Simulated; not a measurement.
Al2H4S: results and run times by method

Al2H4S has 7 atoms, and is taken here with a charge of +1 and with spin multiplicity 2. A run at the CCSD(T)/def2-TZVPP level (182 basis functions) needed 95 s, on 2 threads of an Arm Neoverse V2. Every run below took under five minutes.

Neighbour distances: Al–S 2.18 Å, Al–H 1.58 Å. Single points, run with an electronic-structure code. Settings: unrestricted. Hardware for each run: 2 threads of an Arm Neoverse V2.

Method     Basis                       Energy (hartree)  Correlation energy (hartree)  Wall time  Notes
PBE-D4     def2-TZVPP (182 functions)  −884.72628        –                             21 s
r²SCAN-D4  def2-TZVPP (182 functions)  −885.08939        –                             49 s
B3LYP-D4   def2-TZVPP (182 functions)  −885.24396        –                             34 s
PBE0-D4    def2-TZVPP (182 functions)  −884.79480        –                             37 s
ωB97M-V    def2-TZVPP (182 functions)  −885.09465        –                             54 s
B2PLYP     def2-TZVPP (182 functions)  −884.79836        –                             22 s       15 frozen orbitals
MP2        def2-QZVPP (330 functions)  −883.79858        −0.31459                      2.4 min    15 frozen orbitals
CCSD(T)    def2-TZVPP (182 functions)  −883.81152        −0.35379                      95 s       15 frozen orbitals

No ratio to PBE-D4/def2-TZVPP is drawn for the higher levels, because of different settings or searches for a lower state.

The CCSD(T)/def2-TZVPP run was launched with:
    dft run in.yaml --threads 2 --pin off --events-out ev --progress --plain --max-ram 4352MiB

Each time is the wall time of a single run on a host shared with other jobs, which makes it rough. The program was a development build of December 2026, and later builds may differ in speed. Unless noted, its times include a search for a lower state from other starts. The results hold for the settings shown, and need not be converged.
